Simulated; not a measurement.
# The cost of calculations on Zr32O64F

The system is a supercell of composition Zr32O64F. A run at the HSE06 level (97 atoms, 1×1×1 shifted k mesh) took 65 s, on one NVIDIA GB200 GPU and 8 threads of an Arm Neoverse V2.

Cell: 97 atoms, edges of 10.241, 10.241 and 10.568 Å, angles of 90°, 11.43 Å³ per atom. Single points with forces, run with an electronic-structure code. Settings: a 1×1×1 k mesh; spin-polarised; total moment held. Hardware for each run: 8 threads of an Intel Xeon at 2.5 GHz (Skylake/Cascade Lake).

| Method | Basis | Gap (eV) | Largest force (eV/Å) | Net moment (μB) | Wall time | Notes |
| --- | --- | --- | --- | --- | --- | --- |
| PBE | PAW (an earlier set), 420 eV | 0.24 | 0.030 | 1.00 | 19 s | started from an earlier run |
| r²SCAN | PAW (an earlier set), 500 eV | 0.38 | 0.219 | 1.00 | 1.7 min |  |

No ratio is drawn from the two times, since the runs differ in settings.

Another structure of this composition: 97 atoms, edges of 10.256, 10.423 and 10.590 Å, angles of 90°, 99.6° and 90°, 11.51 Å³ per atom. Single point with forces, populations and analysis of states, run with an electronic-structure code. Settings: plane waves to 420 eV with PAW; a 1×1×1 shifted k mesh; spin-polarised; symmetry off. HSE06 took 65 s on one NVIDIA GB200 GPU and 8 threads of an Arm Neoverse V2. Result: gap 2.51 eV, largest force 0.498 eV/Å, net moment 1.00 μB.

The HSE06 run was launched with `dft run in.yaml --threads 8 --pin off --max-ram 118750MiB --runs-dir r --events-out ev --progress --plain --backend cuda --devices 0, --max-vram 170GiB`.

Each time is the wall time of a single run on a shared host, where other jobs can slow it. Other jobs may have used the GPU too. The times of the program are those of a development build of December 2026. With spin, its times can include a search for a lower state. Gaps lie between the cell's highest filled and lowest empty level on the k mesh. Results belong to these settings; their convergence is not shown here.
